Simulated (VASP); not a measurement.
# How long does r²SCAN take for Mn2O3?

The system is a periodic cell of composition Mn2O3. A run at the r²SCAN level (10 atoms, 3×3×3 k mesh) needed 17 min in VASP, with 1 MPI rank on an Intel Xeon.

Cell: 10 atoms, space group P1, edges of 5.144, 5.095 and 5.444 Å, angles of 63.4°, 62.7° and 60.1°, 10.53 Å³ per atom. Single points with forces, stress and populations, run with VASP 6.6.1. Settings: a 3×3×3 k mesh; spin-polarised. Hardware for each run: 1 MPI rank on an Intel Xeon.

| Method | Basis | Gap (eV) | Pressure (GPa) | Largest force (eV/Å) | Net moment (μB) | Wall time |
| --- | --- | --- | --- | --- | --- | --- |
| PBE | PAW (Mn_pv, O), 600 eV | none | −5.8 | 2.253 | 0.19 | 6.6 min |
| r²SCAN | PAW (Mn_pv, O), 660 eV | – | −8.2 | 2.535 | 0.15 | 17 min |

No cost ratio is given, since the runs differ in settings. The forces show that the atoms are well away from equilibrium. The time of r²SCAN includes a first step with PBE, which took 5.8 min.

Each step of the r²SCAN run was launched with `mpirun -np 1 vasp_std > vasp.out`.

Times are wall-clock times, each measured once on a host shared with other jobs, which makes it rough. The 3×3×3 mesh is coarse, and a denser one would cost more. The results hold for the settings shown, and need not be converged.
